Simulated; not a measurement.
# The cost of calculations on W17S36

The system is a supercell of composition W17S36 with a charge of −3 per cell. A run at the HSE06 level (53 atoms, 1×1×1 shifted k mesh) needed 67 s, on one NVIDIA H100 GPU and 2 threads of an AMD EPYC 7R13 (Zen 3), building on an earlier run. Every run below took under five minutes.

Cell: 53 atoms, edges of 9.381, 9.381 and 12.165 Å, angles of 90°, 90° and 120°, 17.49 Å³ per atom. Single points with forces, computed with an electronic-structure code. Settings: a 1×1×1 shifted k mesh; spin-polarised; total moment held. Each one ran with one NVIDIA H100 GPU and 2 threads of an AMD EPYC 7R13 (Zen 3).
- PBE (plane waves to 550 eV with PAW (an earlier set)): 3.3 s; gap 0.20 eV, largest force 0.029 eV/Å, net moment 1.00 μB
- r²SCAN (plane waves to 500 eV with PAW (an earlier set)): 6.8 s; gap 0.35 eV, largest force 0.326 eV/Å, net moment 1.00 μB
- HSE06 (plane waves to 420 eV with PAW (an earlier set); started from an earlier run; also populations, field gradients and analysis of states): 67 s; largest force 0.562 eV/Å

No ratio to PBE is drawn for r²SCAN or HSE06, since the runs differ in settings. At one k point in this cell, the results of HSE06 may be off.

Times are wall-clock times, each measured once on a host shared with other jobs, which makes it rough. Other jobs may have used the GPU too. The program was a development build of December 2026, and later builds may differ in speed. With spin, its times can include a search for a lower state. Gaps lie between the cell's highest filled and lowest empty level on the k mesh. The 1×1×1 mesh is coarse, and a denser one would cost more. The results hold for the settings shown, and need not be converged.
